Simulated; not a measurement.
# What PBE and PBE0 cost for Cu2H4O4

Cu2H4O4 has 10 atoms, and is taken here with a charge of +1 and with spin multiplicity 2. A run at the PBE0-D4/def2-TZVP level (238 basis functions) took 52 s, on 4 threads of an Arm Neoverse V1. Every run below took under a minute.

Neighbour distances: Cu–Cu 2.84 Å, Cu–O 1.80 to 1.95 Å, O–H 0.98 Å. Single points, computed with an electronic-structure code. Settings: def2-TZVP (238 functions); unrestricted; no search from other starts. Each one ran with 4 threads of an Arm Neoverse V1.

| Method | Energy (hartree) | Wall time | Notes |
| --- | --- | --- | --- |
| PBE-D4 | −3583.43050 | 12 s | started from an earlier run |
| r²SCAN-D4 | −3584.05188 | 48 s | started from an earlier run |
| PBE0-D4 | −3583.36417 | 52 s |  |

No ratio to PBE-D4 is drawn for r²SCAN-D4 or PBE0-D4, because of different settings or a start from an earlier run. ⟨S²⟩ of the unrestricted determinant reaches 1.42, against 0.75 for a pure spin state.

The PBE0-D4 run was launched with `dft run in.yaml --threads 4 --pin off --events-out ev --progress --plain --max-ram 4787MiB`.

Times are wall-clock times, each measured once on a shared host, where other jobs can slow it. The program was a development build of December 2026, and later builds may differ in speed. The results hold for the settings shown, and need not be converged.
